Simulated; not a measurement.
# How long does HSE06 take for Zn11S13?

The system is a supercell of composition Zn11S13 with a charge of +2 per cell. A run at the HSE06 level (24 atoms, 1×1×1 shifted k mesh) needed 18 s, on one NVIDIA H100 GPU and 4 threads of an AMD EPYC 7R13 (Zen 3). Every run below took under a minute.

Cell: 24 atoms, edges of 7.575, 7.575 and 11.362 Å, angles of 60°, 19.21 Å³ per atom. Single points with forces, populations and analysis of states, run with an electronic-structure code. Settings: a 1×1×1 shifted k mesh; no spin polarisation; symmetry off.
- r²SCAN (plane waves to 500 eV with PAW): 18 s on 4 threads of an AMD EPYC 7R13 (Zen 3); gap 1.80 eV, largest force 0.136 eV/Å
- HSE06 (plane waves to 420 eV with PAW): 18 s on one NVIDIA H100 GPU and 4 threads of an AMD EPYC 7R13 (Zen 3); largest force 0.501 eV/Å

No cost ratio is given, since the runs differ in hardware and settings. At one k point in this cell, the results of HSE06 may be off.

The HSE06 run was launched with `dft run in.yaml --threads 4 --pin off --max-ram 61750MiB --runs-dir r --events-out ev --progress --plain --backend cuda --devices 0, --max-vram 37GiB`.

Each time is the wall time of a single run on a host shared with other jobs, which makes it rough. Other jobs may have used the GPU too. The times of the program are those of a development build of December 2026. Gaps lie between the cell's highest filled and lowest empty level on the k mesh. The 1×1×1 mesh is coarse, and a denser one would cost more. Results belong to these settings; their convergence is not shown here.
